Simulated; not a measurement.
# The cost of calculations on GaSiH3OCl2

GaSiH3OCl2 has 8 atoms, and is taken here as neutral and with spin multiplicity 1. A run at the r²SCAN-D4/def2-SVP level (115 basis functions) needed 2.8 s, on 2 threads of an Arm Neoverse V1. Every run below took under ten seconds.

Neighbour distances include: Ga–Cl 2.31 Å, Ga–Si 2.81 Å, Ga–O 1.95 Å, Si–Cl 1.97 to 2.23 Å. Single points, run with an electronic-structure code. Each one ran with 2 threads of an Arm Neoverse V1.
- r²SCAN-D4 (def2-SVP, 115 functions; no search from other starts): 2.8 s; energy −3211.11877 hartree, HOMO–LUMO gap 6.11 eV
- HF (STO-3G, 53 functions): 0.42 s; energy −3171.36786 hartree

No ratio is drawn from the two times, since the runs differ in settings.

The r²SCAN-D4/def2-SVP run was launched with `dft run input.yaml --threads 2 --pin off --max-ram 5220MiB --events-out events.jsonl --progress --plain --runs-dir runs`.

Each time is the wall time of a single run on a host shared with other jobs, which makes it rough. The program was a development build of December 2026, and later builds may differ in speed. Unless noted, its times include a search for a lower state from other starts. Results belong to these settings; their convergence is not shown here.
